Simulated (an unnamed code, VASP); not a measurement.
How long does r²SCAN take for NbZn2Sb3?

The system is a crystal of composition NbZn2Sb3. A relaxation of cell and atoms at the r²SCAN+rVV10 level (6 atoms, 6×6×6 k mesh) took 48 min in VASP, with 1 MPI rank on an Intel Xeon.

Starting cell: 6 atoms, space group P6/mmm, edges of 6.337, 6.337 and 3.972 Å, angles of 90°, 90° and 120°, 23.02 Å³ per atom. Relaxation of cell and atoms, computed with VASP 6.6.1. Settings: plane waves to 550 eV with PAW (Nb_sv, Sb, Zn); a 6×6×6 k mesh; no spin polarisation. r²SCAN+rVV10 took 48 min with 1 MPI rank on an Intel Xeon. Result: relaxed volume 23.46 Å³/atom, no gap.

The time of r²SCAN+rVV10 includes a first relaxation with PBE, which took 6.4 min.

Starting cell: 6 atoms, space group P1, edges of 6.371, 6.317 and 3.942 Å, angles of 89°, 90° and 120.7°, 22.74 Å³ per atom. Relaxation of cell and atoms, run with the unnamed code. Further output: fields on a grid. Settings: plane waves to 420 eV with PAW; a 6×6×4 k mesh; no spin polarisation; PBEsol. Result: relaxed volume 21.75 Å³/atom, no gap.

Each step of the r²SCAN+rVV10 run was launched with:
    mpirun -np 1 vasp_std > vasp.out

Each time is the wall time of a single run on a host shared with other jobs, which makes it rough. The unnamed code was a development build of December 2026. The results hold for the settings shown, and need not be converged.
